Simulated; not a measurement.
# The cost of calculations on LiGeO3

LiGeO3 has 5 atoms, and is taken here with a charge of −1 and with spin multiplicity 1. A run at the r²SCAN-D4/def2-SVPD level (119 basis functions) took 2.2 s, on 2 threads of an Arm Neoverse V2. Every run below took under ten seconds.

Neighbour distances: Ge–O 1.68 to 1.88 Å, Li–Ge 2.62 Å, O–O 1.45 Å, Li–O 1.69 to 2.34 Å. Single points, computed with an electronic-structure code. Each one ran with 2 threads of an Arm Neoverse V2.

| Method | Basis | Energy (hartree) | Wall time | Notes |
| --- | --- | --- | --- | --- |
| r²SCAN-D4 | def2-SVPD (119 functions) | −2309.71540 | 2.2 s | no search from other starts |
| HF | STO-3G (38 functions) | −2280.53709 | 0.16 s |  |

No cost ratio is given, since the runs differ in settings.

The r²SCAN-D4/def2-SVPD run was launched with `dft run input.yaml --threads 2 --pin off --max-ram 4350MiB --events-out events.jsonl --progress --plain --runs-dir runs`.

Each time is the wall time of a single run on a shared host, where other jobs can slow it. The program was a development build of December 2026, and later builds may differ in speed. Unless noted, its times include a search for a lower state from other starts. Results belong to these settings; their convergence is not shown here.
